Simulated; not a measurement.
# The cost of calculations on C2H2FSi

C2H2FSi has 6 atoms, and is taken here with a charge of +1 and with spin multiplicity 1. A run at the CCSD(T)/def2-TZVPP level (163 basis functions) needed 23 s, on 2 threads of an Arm Neoverse V2.

Neighbour distances: Si–C 1.76 Å, C–C 1.22 Å, F–H 0.92 Å, C–H 1.08 Å. No bond of normal length joins C2HSi and HF, which come within 1.88 Å. Single points, computed with an electronic-structure code. Settings: def2-TZVPP (163 functions). Each run used 2 threads of an Arm Neoverse V2.
- PBE-D4: 1.2 s; energy −466.09001 hartree
- r²SCAN-D4: 2.5 s; energy −466.30592 hartree
- B3LYP-D4: 1.9 s; energy −466.46234 hartree
- PBE0-D4: 1.6 s; energy −466.11268 hartree, HOMO–LUMO gap 5.64 eV
- ωB97M-V: 5.5 s; energy −466.36344 hartree
- CCSD(T) (8 frozen orbitals): 23 s; energy −465.67002 hartree, correlation energy −0.68360 hartree

At the same numerical settings on the same kind of machine, r²SCAN-D4 took about 2.0 times as long as PBE-D4, ωB97M-V about 4.4 times and CCSD(T) about 18 times.

The CCSD(T) run was launched with `dft run in.yaml --threads 2 --pin off --events-out ev --progress --plain --max-ram 4352MiB`.

Each time is the wall time of a single run on a host shared with other jobs, which makes it rough. The program was a development build of December 2026, and later builds may differ in speed. Unless noted, its times include a search for a lower state from other starts. Results belong to these settings; their convergence is not shown here.
